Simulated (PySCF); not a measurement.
# C6H12OS at 2 levels of theory: results, times and hardware

C6H12OS (SMILES CC(S)C1(C)CCO1) has 20 atoms, and is taken here as neutral and with spin multiplicity 1. A run at the B3LYP/def2-SVP level (176 basis functions) finished in 11 s in PySCF, on 1 thread of an AMD EPYC 7B13 (Zen 3). Every run below took under a minute.

Neighbour distances include: C–S 1.83 Å, C–O 1.43 to 1.44 Å, C–C 1.52 to 1.54 Å, S–H 1.33 Å. Single points, run with PySCF 2.14.0 (with in-house routines). Settings: def2-SVP (176 functions); density fitting. Each one ran with 1 thread of an AMD EPYC 7B13 (Zen 3).
- HF: 3.0 s; energy −706.19631 hartree, HOMO–LUMO gap 14.04 eV, dipole 2.04 D
- B3LYP (continuum solvent, chloroform): 11 s; energy −708.91189 hartree, HOMO–LUMO gap 7.45 eV, dipole 2.19 D

No ratio is drawn from the two times, since the runs differ in settings.

Times are wall-clock times, each measured once on a host shared with other jobs, which makes it rough. The results hold for the settings shown, and need not be converged.
